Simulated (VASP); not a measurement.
# How long does r²SCAN take for WBi?

The system is a crystal of composition WBi. A run at the r²SCAN level (2 atoms, 10×10×10 k mesh) needed 3.7 min in VASP, with 1 MPI rank on an AMD EPYC (Zen 5).

Cell: 2 atoms, space group F-43m, edges of 4.481 Å, angles of 60°, 31.81 Å³ per atom. Single points, computed with VASP 6.6.1. Settings: plane waves to 520 eV with PAW (Bi_d, W_sv); a 10×10×10 k mesh; no spin polarisation. Each one ran with 1 MPI rank on an AMD EPYC (Zen 5).

| Method | Gap (eV) | Pressure (GPa) | Wall time | Notes |
| --- | --- | --- | --- | --- |
| LDA | none | −4.5 | 43 s |  |
| PBE | none | 0.0 | 49 s |  |
| r²SCAN | none | −1.7 | 3.7 min | also fields on a grid |

No ratio to PBE is drawn for r²SCAN, since the runs differ in settings. The time of r²SCAN includes a first step with PBE, which took 42 s.

Each step of the r²SCAN run was launched with `mpirun -np 1 vasp_std > vasp.out`.

Each time is the wall time of a single run on a shared host, where other jobs can slow it. The results hold for the settings shown, and need not be converged.
